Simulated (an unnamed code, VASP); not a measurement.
The cost of calculations on TlInBr4

The system is a crystal of composition TlInBr4. A relaxation of cell and atoms at the r²SCAN+rVV10 level (6 atoms, 6×6×6 k mesh) finished in 2.1 min in the unnamed code, on 2 threads of an Arm Neoverse V2.

Starting cell: 6 atoms, space group R-3m, edges of 8.232 Å, angles of 37.7°, 31.16 Å³ per atom. Relaxation of cell and atoms, run with the unnamed code. Settings: plane waves to 500 eV with PAW; a 6×6×6 k mesh; no spin polarisation. r²SCAN+rVV10 took 2.1 min on 2 threads of an Arm Neoverse V2. Result: relaxed volume 31.44 Å³/atom, gap 1.22 eV.

The cell is the same as at the start above. Single point with forces and stress, computed with VASP 6.6.1. Settings: plane waves to 500 eV with PAW (Br, In_d, Tl_d); a 6×6×6 k mesh; no spin polarisation; PBEsol. Result: gap 1.05 eV, pressure 0.0 GPa, largest force 0.009 eV/Å.

The r²SCAN+rVV10 run was launched with:
    dft run input.yaml --threads 2 --pin off --max-ram 2211MiB --backend cpu --events-out ev --progress --plain --runs-dir out

Each time is the wall time of a single run on a host shared with other jobs, which makes it rough. The times of the unnamed code are those of a development build of December 2026. Gaps are read on the k mesh, which can miss the band edges. Results belong to these settings; their convergence is not shown here.
